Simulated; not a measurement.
# How long does ωB97X take for AlBSiH6O?

AlBSiH6O has 10 atoms, and is taken here with a charge of +1 and with spin multiplicity 2. A run at the ωB97X/aug-cc-pVTZ level (330 basis functions) needed 46 s, on 2 threads of an AMD EPYC 9B45 (Zen 5). Every run below took under a minute.

Neighbour distances include: Al–Si 2.45 Å, B–Si 2.02 Å, B–O 1.35 Å, Si–H 1.49 Å. Single point with forces, run with an electronic-structure code. Settings: 6-31G (56 functions); unrestricted. B2GP-PLYP (12 frozen orbitals) took 7.5 s on 2 threads of an AMD EPYC 9B45 (Zen 5). Result: energy −634.61838 hartree.

Another geometry was used too. Neighbour distances include: Al–Si 2.65 Å, B–Si 2.21 Å, B–O 1.08 Å, Si–H 1.14 Å. No bond of normal length joins AlBSiH5O and H, which come within 1.92 Å. The geometry need not be a minimum. Single point with forces, computed with an electronic-structure code. Settings: aug-cc-pVTZ (330 functions); unrestricted. ωB97X took 46 s on 2 threads of an AMD EPYC 9B45 (Zen 5). Result: energy −635.09042 hartree.

The ωB97X/aug-cc-pVTZ run was launched with `dft run in.yaml --threads 2 --pin off --events-out ev --progress --plain --max-ram 4352MiB`.

Each time is the wall time of a single run on a shared host, where other jobs can slow it. The program was a development build of December 2026, and later builds may differ in speed. Unless noted, its times include a search for a lower state from other starts. Results belong to these settings; their convergence is not shown here.
